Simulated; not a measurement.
# Te at 3 levels of theory: results, times and hardware

The system is a crystal of composition Te. A run at the r²SCAN level (4 atoms, 8×8×6 k mesh) needed 6.0 min, on 1 thread of an Arm Neoverse V1. Every run below took under ten minutes.

Cell: 4 atoms, space group P4_122, edges of 4.529, 4.529 and 7.310 Å, angles of 90°, 37.48 Å³ per atom. Single points, run with an electronic-structure code. Settings: an 8×8×6 k mesh; no spin polarisation. Each one ran with 1 thread of an Arm Neoverse V1.
- PBE (plane waves to 420 eV with PAW; started from an earlier run; also analysis of states): 55 s; gap 0.13 eV
- PBEsol (plane waves to 420 eV with PAW; also forces, stress, bands on a path, DOS, Bader charges, populations and fields on a grid): 3.5 min; gap 0.13 eV, pressure −2.1 GPa, largest force 0.099 eV/Å
- r²SCAN (plane waves to 500 eV with PAW; also forces, stress, bands on a path, DOS, Bader charges, populations and fields on a grid): 6.0 min; gap 0.02 eV, pressure −0.6 GPa, largest force 0.212 eV/Å

No ratio to PBE is drawn for r²SCAN, since the runs differ in settings.

The r²SCAN run was launched with `dft run input.yaml --threads 1 --pin off --max-ram 2560MiB --backend cpu --events-out ev --progress --plain --runs-dir out`.

Times are wall-clock times, each measured once on a host shared with other jobs, which makes it rough. The program was a development build of December 2026, and later builds may differ in speed. Gaps are read on the k mesh, which can miss the band edges. Results belong to these settings; their convergence is not shown here.
